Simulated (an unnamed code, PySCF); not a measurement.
# Timings for C2H10OS2Si2: r²SCAN, CCSD(T) and more

C2H10OS2Si2 (SMILES CS[SiH2]OCS[SiH3]) has 17 atoms, and is taken here as neutral and with spin multiplicity 1. A run at the CCSD(T)/def2-SVP level (164 basis functions) finished in 51 s in the unnamed code, on 4 threads of an Arm Neoverse V1.

Neighbour distances include: Si–S 2.13 to 2.15 Å, C–S 1.83 to 1.85 Å, Si–O 1.68 Å, C–O 1.39 Å. Single points, computed with the unnamed code. Each run used 4 threads of an Arm Neoverse V1.
- MP2 (def2-TZVPP, 401 functions; 23 frozen orbitals): 17 s; energy −1530.72431 hartree, correlation energy −1.18872 hartree
- CCSD(T) (def2-SVP, 164 functions; 23 frozen orbitals): 51 s; energy −1529.91759 hartree, correlation energy −1.05132 hartree

No cost ratio is given, since the runs differ in settings.

Another geometry was used too. Neighbour distances include: Si–S 2.14 to 2.15 Å, C–S 1.82 Å, Si–O 1.62 Å, C–O 1.37 Å. NMR calculation, computed with PySCF 2.14.0 (with in-house routines). Settings: pcSseg-1 (197 functions); density fitting; PBE0. Result: mean C shielding 148.3 ppm, mean H shielding 27.68 ppm, HOMO–LUMO gap 6.72 eV.

Another geometry was used too. Neighbour distances include: Si–S 2.14 to 2.15 Å, C–S 1.82 to 1.83 Å, Si–O 1.63 Å, C–O 1.38 Å. Single point, computed with the unnamed code. Settings: def2-SVP (164 functions); no search from other starts. r²SCAN-D4 took 3.3 s on 4 threads of an Arm Neoverse V1. Result: energy −1532.14407 hartree.

The CCSD(T)/def2-SVP run was launched with `dft run input.yaml --threads 4 --pin off --max-ram 7830MiB --events-out events.jsonl --progress --plain --runs-dir runs`.

Each time is the wall time of a single run on a host shared with other jobs, which makes it rough. The unnamed code was a development build of December 2026, and later builds may differ in speed. Unless noted, its times include a search for a lower state from other starts. Results belong to these settings; their convergence is not shown here.
